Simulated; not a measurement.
# Cd9Se9 at 3 levels of theory: results, times and hardware

The system is a slab of composition Cd9Se9. A run at the HSE06 level (18 atoms, 4×4×1 k mesh) needed 45 min, on 4 threads of an Intel Xeon at 2.5 GHz (Skylake/Cascade Lake).

Cell: 18 atoms, edges of 4.382, 6.196 and 31.526 Å, angles of 90°. Single points, computed with an electronic-structure code. Settings: plane waves to 420 eV with PAW (an earlier set); no spin polarisation. Each one ran with 4 threads of an Intel Xeon at 2.5 GHz (Skylake/Cascade Lake).
- PBE (10×8×1 mesh; also forces): 4.9 min; gap 0.93 eV, largest force 0.009 eV/Å
- HSE06 (4×4×1 mesh; also fields on a grid): 45 min; gap 1.76 eV

No ratio is drawn from the two times, since the runs differ in settings.

Another structure of this composition, at the start: 18 atoms, edges of 4.314, 6.102 and 31.258 Å, angles of 90°. Relaxation of the atoms, computed with an electronic-structure code. Settings: plane waves to 500 eV with PAW (an earlier set); a 5×4×1 k mesh; no spin polarisation. r²SCAN+rVV10 took 12 min on 4 threads of an Intel Xeon Platinum 8259CL (Cascade Lake). Result: gap 1.34 eV.

The HSE06 run was launched with `dft run input.yaml --threads 4 --pin off --max-ram 12288MiB --backend cpu --events-out ev --progress --plain --runs-dir out`.

Each time is the wall time of a single run on a shared host, where other jobs can slow it. The program was a development build of December 2026, and later builds may differ in speed. Gaps lie between the cell's highest filled and lowest empty level on the k mesh. The results hold for the settings shown, and need not be converged.
